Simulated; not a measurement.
# What PBE and r²SCAN cost for ScHg

The system is a crystal of composition ScHg. A relaxation of cell and atoms at the r²SCAN level (2 atoms, 6×6×6 k mesh) needed 80 s, on 1 thread of a virtual AMD Turin (Zen 5). Every run below took under five minutes.

Starting cell: 2 atoms, space group P-6m2, edges of 3.621, 3.621 and 3.531 Å, angles of 90°, 90° and 120°, 20.05 Å³ per atom. Relaxations of cell and atoms, run with an electronic-structure code. Settings: a 6×6×6 k mesh; no spin polarisation.
- PBE (plane waves to 420 eV with PAW): 31 s on 1 thread of an Arm Neoverse V2; relaxed volume 23.52 Å³/atom, no gap
- r²SCAN (plane waves to 500 eV with PAW): 80 s on 1 thread of a virtual AMD Turin (Zen 5); relaxed volume 23.07 Å³/atom, no gap

No ratio is drawn from the two times, since the runs differ in hardware and settings.

The r²SCAN run was launched with `dft run input.yaml --threads 1 --pin off --max-ram 3072MiB --backend cpu --events-out ev --progress --plain --runs-dir out`.

Each time is the wall time of a single run on a shared host, where other jobs can slow it. The times of the program are those of a development build of December 2026. The results hold for the settings shown, and need not be converged.
